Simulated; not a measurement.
# Timings for C3H5N: BLYP, CCSD(T) and more

C3H5N (SMILES CC=C=N) has 9 atoms, and is taken here as neutral and with spin multiplicity 1. A run at the CCSD(T)/def2-TZVPP level (194 basis functions) took 61 s, on 2 threads of an Arm Neoverse V1. Every run below took under five minutes.

Neighbour distances: C–N 1.22 Å, C–C 1.31 to 1.50 Å, N–H 1.02 Å, C–H 1.09 Å. Single points, run with an electronic-structure code. Each run used 2 threads of an Arm Neoverse V1.

| Method | Basis | Energy (hartree) | Correlation energy (hartree) | HOMO–LUMO gap (eV) | Dipole (D) | Wall time | Notes |
| --- | --- | --- | --- | --- | --- | --- | --- |
| BLYP-D4 | def2-TZVPP (194 functions) | −172.04268 | – | 4.19 | – | 1.9 s |  |
| revPBE-D4 | def2-TZVPP (194 functions) | −172.06883 | – | 4.23 | – | 1.9 s |  |
| B97M-V | def2-TZVPP (194 functions) | −172.09117 | – | 4.84 | – | 9.0 s |  |
| r²SCAN-D4 | def2-TZVPP (194 functions) | −171.99369 | – | 4.67 | 1.60 | 4.7 s | also forces |
| CAM-B3LYP-D4 | def2-TZVPP (194 functions) | −172.00678 | – | 8.93 | – | 3.1 s |  |
| HSE06-D4 | def2-TZVPP (194 functions) | −171.88003 | – | 5.69 | – | 2.8 s |  |
| PBE0-D4 | def2-TZVPP (194 functions) | −171.89001 | – | 6.47 | – | 2.5 s |  |
| B2PLYP | def2-TZVPP (194 functions) | −171.94513 | – | – | – | 4.7 s | 4 frozen orbitals |
| MP2 | def2-QZVPP (378 functions) | −171.71728 | −0.73043 | – | – | 19 s | 4 frozen orbitals |
| RPA@PBE | def2-TZVPP (194 functions) | −172.05422 | −1.11481 | – | – | 4.8 s | 4 frozen orbitals |
| CCSD(T) | def2-TZVPP (194 functions) | −171.72529 | −0.74610 | – | – | 61 s | 4 frozen orbitals |

On like hardware and at like settings, B2PLYP/def2-TZVPP took about 2.4 times as long as BLYP-D4/def2-TZVPP, RPA@PBE/def2-TZVPP about 2.4 times and CCSD(T)/def2-TZVPP about 31 times. No ratio to BLYP-D4/def2-TZVPP is drawn for r²SCAN-D4/def2-TZVPP or MP2/def2-QZVPP, since the runs differ in settings.

The CCSD(T)/def2-TZVPP run was launched with `dft run in.yaml --threads 2 --pin off --events-out ev --progress --plain --max-ram 4352MiB`.

Times are wall-clock times, each measured once on a host shared with other jobs, which makes it rough. The times of the program are those of a development build of December 2026. Unless noted, its times include a search for a lower state from other starts. Results belong to these settings; their convergence is not shown here.
